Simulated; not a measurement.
Timings for K2Se: PBE, CCSD(T) and more

K2Se has 3 atoms, and is taken here with a charge of +1 and with spin multiplicity 2. A run at the CCSD(T)/def2-TZVPP level (114 basis functions) finished in 15 s, on 4 threads of an Arm Neoverse N1, building on an earlier run. Every run below took under five minutes.

Neighbour distances: K–Se 3.09 Å. Single points, computed with an electronic-structure code. Settings: unrestricted; started from an earlier run. Each one ran with 4 threads of an Arm Neoverse N1.

Method     Basis                       Energy (hartree)  Correlation energy (hartree)  Wall time  Notes
BLYP-D4    def2-TZVP (114 functions)   −3601.33554       –                             15 s       no search from other starts
PBE-D4     def2-TZVP (114 functions)   −3600.50157       –                             8.5 s      no search from other starts; also forces
r²SCAN-D4  def2-TZVP (114 functions)   −3601.22182       –                             73 s       no search from other starts
HF         def2-TZVP (114 functions)   −3598.10664       –                             2.9 s      no search from other starts
BHLYP-D4   def2-TZVP (114 functions)   −3601.32247       –                             13 s       no search from other starts
LC-ωPBE    def2-TZVP (114 functions)   −3600.68787       –                             17 s       no search from other starts
PBE0-D4    def2-TZVP (114 functions)   −3600.68011       –                             21 s
B2PLYP     def2-TZVP (114 functions)   −3600.62879       –                             14 s       19 frozen orbitals; no search from other starts
MP2        def2-TZVP (114 functions)   −3598.66213       −0.55548                      3.1 s      19 frozen orbitals; no search from other starts
RPA@PBE    def2-TZVP (114 functions)   −3598.94018       −0.85739                      18 s       19 frozen orbitals; no search from other starts
CCSD(T)    def2-TZVPP (114 functions)  −3598.70586       −0.59921                      15 s       19 frozen orbitals; no search from other starts

No ratio to PBE-D4/def2-TZVP is drawn for the higher levels, since the runs differ in settings.

The CCSD(T)/def2-TZVPP run was launched with:
    dft run in.yaml --threads 4 --pin off --events-out ev --progress --plain --max-ram 3916MiB

Each time is the wall time of a single run on a host shared with other jobs, which makes it rough. The times of the program are those of a development build of December 2026. Unless noted, its times include a search for a lower state from other starts. Results belong to these settings; their convergence is not shown here.
